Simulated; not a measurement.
SiAsH3: results and run times by method

SiAsH3 has 5 atoms, and is taken here as neutral and with spin multiplicity 3, which need not be its ground state. A run at the CCSDT(Q)/cc-pVDZ level (60 basis functions) took 32 s, on 1 thread of an Arm Neoverse V2.

Neighbour distances: Si–As 2.17 Å, As–H 1.53 Å, Si–H 1.48 Å. Single points, run with an electronic-structure code. Each run used 1 thread of an Arm Neoverse V2.

Method               Basis                      Energy (hartree)  Correlation energy (hartree)  Dipole (D)  Wall time  Notes
PBE                  cc-pVDZ (60 functions)     −2526.53722       –                             –           1.5 s      unrestricted
r²SCAN               cc-pVDZ (60 functions)     −2526.99522       –                             0.55        5.5 s      unrestricted; also forces
HF                   cc-pVDZ (60 functions)     −2524.76278       –                             –           0.90 s     unrestricted
B3LYP                cc-pVDZ (60 functions)     −2527.09176       –                             –           2.5 s      unrestricted
BHLYP                cc-pVDZ (60 functions)     −2527.01291       –                             –           2.3 s      unrestricted
r²SCAN0              cc-pVDZ (60 functions)     −2526.98204       –                             –           5.0 s      unrestricted
B2PLYP               cc-pVDZ (60 functions)     −2526.47248       –                             –           2.7 s      19 frozen orbitals; unrestricted
MP2                  def2-mTZVP (67 functions)  −2524.94102       −0.16183                      –           1.3 s      19 frozen orbitals; restricted open-shell
RPA@PBE              cc-pVDZ (60 functions)     −2525.09605       −0.35768                      –           2.9 s      19 frozen orbitals; unrestricted
FIC-NEVPT4(SD)(6,4)  STO-3G (30 functions)      −2496.60359       –                             –           0.66 s     restricted open-shell
CCSD(T)              cc-pVDZ (60 functions)     −2524.98409       −0.22131                      –           7.0 s      19 frozen orbitals; unrestricted; also forces
CCSDT(Q)             cc-pVDZ (60 functions)     −2524.98553       −0.22275                      –           32 s       19 frozen orbitals; unrestricted

No ratio to PBE/cc-pVDZ is drawn for the higher levels, because of different settings or searches for a lower state. CCSDT(Q)/cc-pVDZ lies 1.44 millihartree below CCSD(T)/cc-pVDZ.

The CCSDT(Q)/cc-pVDZ run was launched with:
    dft run in.yaml --threads 1 --pin off --events-out ev --progress --plain --max-ram 2393MiB

Times are wall-clock times, each measured once on a shared host, where other jobs can slow it. The times of the program are those of a development build of December 2026. Unless noted, its times include a search for a lower state from other starts. The results hold for the settings shown, and need not be converged.
